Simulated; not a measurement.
# C5H11B9FeO3 at 7 levels of theory: results, times and hardware

C5H11B9FeO3 has 29 atoms, and is taken here as neutral and with spin multiplicity 1. A run at the CCSD(T)/def2-SVP level (324 basis functions) finished in 35 s, on one NVIDIA H100 GPU and 2 threads of an AMD EPYC 7R13 (Zen 3), building on an earlier run. Every run below took under a minute.

Neighbour distances include: Fe–C 1.77 to 2.12 Å, Fe–B 2.15 to 2.19 Å, C–O 1.16 Å, C–C 1.62 Å. Single points, run with an electronic-structure code. Settings: no search from other starts. Each run used one NVIDIA H100 GPU and 2 threads of an AMD EPYC 7R13 (Zen 3).

| Method | Basis | Energy (hartree) | Correlation energy (hartree) | HOMO–LUMO gap (eV) | Dipole (D) | Wall time | Notes |
| --- | --- | --- | --- | --- | --- | --- | --- |
| PBE-D4 | def2-SVP (324 functions) | −1908.81799 | – | 3.39 | – | 2.5 s | started from an earlier run |
| r²SCAN-D4 | def2-TZVP (638 functions) | −1910.32950 | – | 3.69 | 4.40 | 9.0 s | density fitting; started from an earlier run; also forces |
| HF | STO-3G (114 functions) | −1883.01018 | – | 11.63 | – | 1.7 s |  |
| PBE0-D4 | def2-SVP (324 functions) | −1908.81577 | – | 5.65 | – | 2.9 s | started from an earlier run |
| B2PLYP | cc-pVDZ (336 functions) | −1909.61544 | – | – | – | 7.0 s | 22 frozen orbitals |
| RPA@PBE | def2-SVP (324 functions) | −1907.93826 | −4.08935 | – | – | 4.5 s | 22 frozen orbitals; started from an earlier run |
| CCSD(T) | def2-SVP (324 functions) | −1906.95547 | −2.84676 | – | – | 35 s | 22 frozen orbitals; started from an earlier run |

No ratio to PBE-D4/def2-SVP is drawn for the higher levels, because of different settings or a start from an earlier run. The T1 diagnostic reaches 0.047, so coupled cluster is less dependable here than usual.

The CCSD(T)/def2-SVP run was launched with `dft run in.yaml --threads 2 --pin off --events-out ev --progress --plain --max-ram 22528MiB --backend cuda --devices 0, --max-vram 18GiB`.

Times are wall-clock times, each measured once on a host shared with other jobs, which makes it rough. Other jobs may have used the GPU too. The program was a development build of December 2026, and later builds may differ in speed. The results hold for the settings shown, and need not be converged.
